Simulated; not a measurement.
# Timings for Ga63HO96: PBE and r²SCAN

The system is a supercell of composition Ga63HO96 with a charge of −1 per cell. A run at the r²SCAN level (160 atoms, 1×1×1 k mesh) needed 7.7 s, on one NVIDIA H100 GPU and 4 threads of an AMD EPYC 7R13 (Zen 3). Every run below took under ten seconds.

Cell: 160 atoms, edges of 12.456, 12.333 and 11.754 Å, angles of 90°, 103.7° and 90°, 10.96 Å³ per atom. Single points with forces, computed with an electronic-structure code. Settings: a 1×1×1 k mesh; spin-polarised; total moment held. Hardware for each run: one NVIDIA H100 GPU and 4 threads of an AMD EPYC 7R13 (Zen 3).
- PBE (plane waves to 420 eV with PAW (an earlier set); started from an earlier run): 3.3 s; gap 0.09 eV, largest force 0.008 eV/Å, net moment 1.00 μB
- r²SCAN (plane waves to 500 eV with PAW (an earlier set)): 7.7 s; gap 0.18 eV, largest force 0.364 eV/Å, net moment 1.00 μB

No cost ratio is given, since the runs differ in settings.

Times are wall-clock times, each measured once on a shared host, where other jobs can slow it. Other jobs may have used the GPU too. The program was a development build of December 2026, and later builds may differ in speed. With spin, its times can include a search for a lower state. Gaps lie between the cell's highest filled and lowest empty level on the k mesh. The results hold for the settings shown, and need not be converged.
